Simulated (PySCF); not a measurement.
# What PBE0 and B3LYP cost for C6H12O

C6H12O (SMILES C=COC(C)(C)C) has 19 atoms, and is taken here as neutral and with spin multiplicity 1. A run at the B3LYP/def2-TZVP level (289 basis functions) needed 59 s in PySCF, on 1 thread of an Intel Xeon at 2.5 GHz. Every run below took under five minutes.

Neighbour distances: C–O 1.34 to 1.44 Å, C–C 1.34 to 1.53 Å, C–H 1.09 to 1.10 Å. NMR calculation, run with PySCF 2.14.0 (with in-house routines). Settings: pcSseg-1 (179 functions); density fitting; continuum solvent, chloroform. PBE0 took 51 s on 1 thread of an Intel Xeon at 2.5 GHz. Result: mean C shielding 116.9 ppm, mean H shielding 28.96 ppm, HOMO–LUMO gap 7.46 eV.

The geometry is the same as above. Single point, run with PySCF 2.14.0 (with in-house routines). Settings: def2-TZVP (289 functions); density fitting; continuum solvent, chloroform. B3LYP took 59 s on 1 thread of an Intel Xeon at 2.5 GHz. Result: energy −311.18824 hartree, HOMO–LUMO gap 6.88 eV, dipole 1.48 D.

Times are wall-clock times, each measured once on a shared host, where other jobs can slow it. The results hold for the settings shown, and need not be converged.
